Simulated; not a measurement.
# Timings for Ge3H2O7: PBE, PBE0 and more

Ge3H2O7 has 12 atoms, and is taken here as neutral and with spin multiplicity 1. A run at the PBE0-D4/def2-TZVP level (373 basis functions) took 48 s, on 4 threads of an Intel Xeon at 2.5 GHz, building on an earlier run. Every run below took under a minute.

Neighbour distances include: Ge–Ge 2.76 Å, Ge–O 1.63 to 1.81 Å, O–O 1.47 Å, Ge–H 1.51 Å. Single points, computed with an electronic-structure code. Settings: def2-TZVP (373 functions); no search from other starts; started from an earlier run. Each one ran with 4 threads of an Intel Xeon at 2.5 GHz.

| Method | Energy (hartree) | HOMO–LUMO gap (eV) | Dipole (D) | Wall time | Notes |
| --- | --- | --- | --- | --- | --- |
| PBE-D4 | −6757.67300 | 3.23 | 3.49 | 15 s | also forces |
| r²SCAN-D4 | −6758.86484 | 3.84 | – | 22 s |  |
| PBE0-D4 | −6757.79248 | 5.98 | – | 48 s |  |

No ratio to PBE-D4 is drawn for r²SCAN-D4 or PBE0-D4, since the runs differ in settings.

The PBE0-D4 run was launched with `dft run in.yaml --threads 4 --pin off --events-out ev --progress --plain --max-ram 6963MiB`.

Each time is the wall time of a single run on a host shared with other jobs, which makes it rough. The program was a development build of December 2026, and later builds may differ in speed. The results hold for the settings shown, and need not be converged.
